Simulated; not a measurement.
# The cost of calculations on C5H7P

C5H7P (SMILES P#CC1CCC1) has 13 atoms, and is taken here as neutral and with spin multiplicity 1. A run at the CCSD(T)/def2-SVP level (123 basis functions) needed 17 s, on 2 threads of an Intel Xeon at 2.7 GHz. Every run below took under a minute.

Neighbour distances: C–P 1.55 Å, C–C 1.45 to 1.55 Å, C–H 1.10 Å. Single points, computed with an electronic-structure code. Hardware for each run: 2 threads of an Intel Xeon at 2.7 GHz.
- MP2 (def2-TZVPP, 295 functions; 10 frozen orbitals): 14 s; energy −535.12598 hartree, correlation energy −0.97313 hartree
- CCSD(T) (def2-SVP, 123 functions; 10 frozen orbitals): 17 s; energy −534.71397 hartree, correlation energy −0.88801 hartree

No cost ratio is given, since the runs differ in settings.

Another geometry was used too. Neighbour distances: C–P 1.55 Å, C–C 1.43 to 1.55 Å, C–H 1.09 Å. Single point, computed with an electronic-structure code. Settings: def2-SVP (123 functions); no search from other starts. r²SCAN-D4 took 2.0 s on 2 threads of an Intel Xeon at 2.7 GHz. Result: energy −535.62715 hartree.

The CCSD(T)/def2-SVP run was launched with `dft run input.yaml --threads 2 --pin off --max-ram 4350MiB --events-out events.jsonl --progress --plain --runs-dir runs`.

Each time is the wall time of a single run on a host shared with other jobs, which makes it rough. The program was a development build of December 2026, and later builds may differ in speed. Unless noted, its times include a search for a lower state from other starts. Results belong to these settings; their convergence is not shown here.
